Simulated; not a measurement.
Ga2BiN: results and run times by method

The system is a crystal of composition Ga2BiN. A run at the HSE06 level (4 atoms, 4×4×2 k mesh) finished in 70 s, on 4 threads of an Arm Neoverse N1. Every run below took under five minutes.

Cell: 4 atoms, space group P-4m2, edges of 3.194, 3.194 and 7.764 Å, angles of 90°, 19.80 Å³ per atom. Single points, computed with an electronic-structure code. Settings: no spin polarisation.

Method  Basis        k mesh  Gap (eV)  Pressure (GPa)  Largest force (eV/Å)  Wall time  Hardware                    Notes
PBE     PAW, 420 eV  6×6×4   none      –               –                     68 s       4 threads, Arm Neoverse V1  also optical spectra
r²SCAN  PAW, 500 eV  6×6×2   none      −0.1            0.244                 6.5 s      4 threads, Arm Neoverse N1  also forces, stress and fields on a grid
HSE06   PAW, 420 eV  4×4×2   none      0.4             0.399                 70 s       4 threads, Arm Neoverse N1  also forces and stress

No ratio to PBE is drawn for r²SCAN or HSE06, since the runs differ in hardware and settings.

The HSE06 run was launched with:
    dft run input.yaml --threads 4 --pin off --max-ram 3686MiB --backend cpu --events-out ev --progress --plain --runs-dir out

Each time is the wall time of a single run on a host shared with other jobs, which makes it rough. The program was a development build of December 2026, and later builds may differ in speed. The 4×4×2 mesh is coarse, and a denser one would cost more. The results hold for the settings shown, and need not be converged.
